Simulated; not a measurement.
# Hf2S3: results and run times by method

Hf2S3 has 5 atoms, and is taken here as neutral and with spin multiplicity 3, which need not be its ground state. A run at the PBE0-D4/def2-TZVP level (191 basis functions) finished in 11 s, on 4 threads of an Arm Neoverse V1, building on an earlier run. Every run below took under a minute.

Neighbour distances: Hf–Hf 2.74 Å, Hf–S 2.44 Å. Single points, computed with an electronic-structure code. Settings: def2-TZVP (191 functions); unrestricted; no search from other starts; core potential; started from an earlier run. Hardware for each run: 4 threads of an Arm Neoverse V1.

| Method | Energy (hartree) | Wall time |
| --- | --- | --- |
| PBE-D4 | −1290.38010 | 6.0 s |
| B97M-V | −1290.54191 | 26 s |
| r²SCAN-D4 | −1290.80639 | 17 s |
| BHLYP-D4 | −1290.61433 | 16 s |
| PBE0-D4 | −1290.39803 | 11 s |

No ratio to PBE-D4 is drawn for the higher levels, because of a start from an earlier run.

The PBE0-D4 run was launched with `dft run in.yaml --threads 4 --pin off --events-out ev --progress --plain --max-ram 4787MiB`.

Times are wall-clock times, each measured once on a shared host, where other jobs can slow it. The times of the program are those of a development build of December 2026. Results belong to these settings; their convergence is not shown here.
